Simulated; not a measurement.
How long does r²SCAN take for CBeO2Te?

CBeO2Te has 5 atoms, and is taken here as neutral and with spin multiplicity 1. A run at the r²SCAN-D4/def2-SVP level (77 basis functions) took 1.4 s, on 2 threads of an Arm Neoverse V1.

Neighbour distances: Be–Te 2.09 Å, C–O 1.16 Å. No bond of normal length joins CO2 and BeTe, which come within 2.83 Å. Single points, computed with an electronic-structure code. Each run used 2 threads of an Arm Neoverse V1.

Method     Basis                    Energy (hartree)  Wall time  Notes
r²SCAN-D4  def2-SVP (77 functions)  −471.13627        1.4 s      no search from other starts; core potential
HF         STO-3G (47 functions)    −6746.57299       0.60 s

No cost ratio is given, since the runs differ in settings.

The r²SCAN-D4/def2-SVP run was launched with:
    dft run input.yaml --threads 2 --pin off --max-ram 4350MiB --events-out events.jsonl --progress --plain --runs-dir runs

Times are wall-clock times, each measured once on a shared host, where other jobs can slow it. The times of the program are those of a development build of December 2026. Unless noted, its times include a search for a lower state from other starts. The results hold for the settings shown, and need not be converged.
